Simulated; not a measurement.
# What PBE and HSE06 cost for Al16N15

The system is a supercell of composition Al16N15 with a charge of −1 per cell. A run at the HSE06 level (31 atoms, 1×1×1 shifted k mesh) needed 14 s, on one NVIDIA H100 GPU and 2 threads of an AMD EPYC 7R13 (Zen 3), building on an earlier run.

Cell: 31 atoms, edges of 6.260, 6.260 and 10.035 Å, angles of 90°, 90° and 120°, 10.98 Å³ per atom. Single points with forces, run with an electronic-structure code. Settings: a 1×1×1 shifted k mesh; no spin polarisation. Hardware for each run: one NVIDIA H100 GPU and 2 threads of an AMD EPYC 7R13 (Zen 3).

| Method | Basis | Gap (eV) | Largest force (eV/Å) | Wall time | Notes |
| --- | --- | --- | --- | --- | --- |
| PBE | PAW (an earlier set), 550 eV | 0.97 | 0.020 | 21 s |  |
| r²SCAN | PAW (an earlier set), 500 eV | 1.20 | 0.259 | 16 s |  |
| HSE06 | PAW (an earlier set), 420 eV | 1.80 | 0.266 | 14 s | started from an earlier run; also populations and analysis of states |

No ratio to PBE is drawn for r²SCAN or HSE06, since the runs differ in settings. At one k point in this cell, the results of HSE06 may be off.

Times are wall-clock times, each measured once on a host shared with other jobs, which makes it rough. Other jobs may have used the GPU too. The program was a development build of December 2026, and later builds may differ in speed. Gaps lie between the cell's highest filled and lowest empty level on the k mesh. The 1×1×1 mesh is coarse, and a denser one would cost more. The results hold for the settings shown, and need not be converged.
